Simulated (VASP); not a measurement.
How long does HSE06 take for RaTe?

The system is a crystal of composition RaTe. A run at the HSE06 level (4 atoms, 4×4×2 k mesh) took 18 min in VASP, with 1 MPI rank on an Intel Xeon Platinum 8488C (Sapphire Rapids).

Cell: 4 atoms, space group P6_3/mmc, edges of 5.034, 5.034 and 8.822 Å, angles of 90°, 90° and 120°, 48.39 Å³ per atom. Single points with forces and stress, run with VASP 6.6.1. Settings: no spin polarisation.

Method  Basis                    k mesh  Gap (eV)  Pressure (GPa)  Wall time  Hardware                                                 Notes
PBE     PAW (Ra_sv, Te), 520 eV  6×6×4   1.99      0.0             89 s       1 MPI rank, AMD EPYC 9R45 (Zen 5)                        also fields on a grid
r²SCAN  PAW (Ra_sv, Te), 550 eV  6×6×4   2.38      −0.1            5.3 min    1 MPI rank, AMD EPYC (Zen 5)
HSE06   PAW (Ra_sv, Te), 400 eV  4×4×2   2.73      −0.5            18 min     1 MPI rank, Intel Xeon Platinum 8488C (Sapphire Rapids)

No ratio to PBE is drawn for r²SCAN or HSE06, since the runs differ in hardware and settings. The times of r²SCAN and HSE06 include a first step with PBE, which took 75 s and 20 s.

Each step of the HSE06 run was launched with:
    mpirun -np 1 vasp_std > vasp.out

Each time is the wall time of a single run on a shared host, where other jobs can slow it. Gaps are read on the k mesh, which can miss the band edges. Results belong to these settings; their convergence is not shown here.
